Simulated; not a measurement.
# How long does r²SCAN take for CH2ClFGaTe?

CH2ClFGaTe has 7 atoms, and is taken here with a charge of +1 and with spin multiplicity 1. A run at the r²SCAN-D4/def2-SVP level (114 basis functions) needed 3.3 s, on 2 threads of an Arm Neoverse V1. Every run below took under a minute.

Neighbour distances include: Te–Cl 2.51 Å, Te–F 2.30 Å, C–Te 2.13 Å, Ga–F 2.12 Å. Single points, computed with an electronic-structure code. Hardware for each run: 2 threads of an Arm Neoverse V1.
- r²SCAN-D4 (def2-SVP, 114 functions; no search from other starts; core potential): 3.3 s; energy −2791.47167 hartree
- HF (STO-3G, 66 functions): 17 s; energy −9038.89752 hartree

No ratio is drawn from the two times, since the runs differ in settings.

The r²SCAN-D4/def2-SVP run was launched with `dft run input.yaml --threads 2 --pin off --max-ram 4350MiB --events-out events.jsonl --progress --plain --runs-dir runs`.

Times are wall-clock times, each measured once on a shared host, where other jobs can slow it. The times of the program are those of a development build of December 2026. Unless noted, its times include a search for a lower state from other starts. Results belong to these settings; their convergence is not shown here.
